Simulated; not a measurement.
# The cost of calculations on C5H4Cl3ITi

C5H4Cl3ITi has 14 atoms, and is taken here with a charge of +1 and with spin multiplicity 2. A run at the PBE0-D4/def2-TZVP level (385 basis functions) took 1.9 min, on 6 threads of an AMD EPYC. Every run below took under five minutes.

Neighbour distances include: C–I 2.09 Å, Ti–Cl 2.21 to 2.22 Å, Ti–C 2.36 to 2.38 Å, C–C 1.42 to 1.43 Å. Single points, run with an electronic-structure code. Settings: def2-TZVP (385 functions); unrestricted; no search from other starts; core potential. Each one ran with 6 threads of an AMD EPYC.
- PBE-D4 (started from an earlier run): 40 s; energy −2719.73304 hartree
- PBE0-D4: 1.9 min; energy −2719.86920 hartree
- r²SCAN0-D4 (started from an earlier run): 2.5 min; energy −2720.52842 hartree

No ratio to PBE-D4 is drawn for PBE0-D4 or r²SCAN0-D4, because of different settings or a start from an earlier run.

The PBE0-D4 run was launched with `dft run in.yaml --threads 6 --pin off --events-out ev --progress --plain --max-ram 7833MiB`.

Times are wall-clock times, each measured once on a host shared with other jobs, which makes it rough. The program was a development build of December 2026, and later builds may differ in speed. The results hold for the settings shown, and need not be converged.
